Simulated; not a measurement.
# How long does ωB97X-V take for CH2SeZn?

CH2SeZn has 5 atoms, and is taken here with a charge of +1 and with spin multiplicity 2. A run at the ωB97X-V/cc-pVTZ level (169 basis functions) finished in 81 s, on 2 threads of an Arm Neoverse V2.

Neighbour distances: C–Se 1.75 Å, C–H 1.09 Å. No bond of normal length joins CH2Se and Zn, which come within 3.17 Å. Single points with forces, computed with an electronic-structure code. Each run used 2 threads of an Arm Neoverse V2.

| Method | Basis | Energy (hartree) | Wall time | Notes |
| --- | --- | --- | --- | --- |
| SVWN5 | def2-TZVPD (163 functions) | −4213.24073 | 9.0 s | unrestricted; density fitting |
| ωB97X-V | cc-pVTZ (169 functions) | −4219.56550 | 81 s | restricted open-shell |

No ratio is drawn from the two times, since the runs differ in settings.

The ωB97X-V/cc-pVTZ run was launched with `dft run in.yaml --threads 2 --pin off --events-out ev --progress --plain --max-ram 4352MiB`.

Times are wall-clock times, each measured once on a host shared with other jobs, which makes it rough. The program was a development build of December 2026, and later builds may differ in speed. Unless noted, its times include a search for a lower state from other starts. The results hold for the settings shown, and need not be converged.
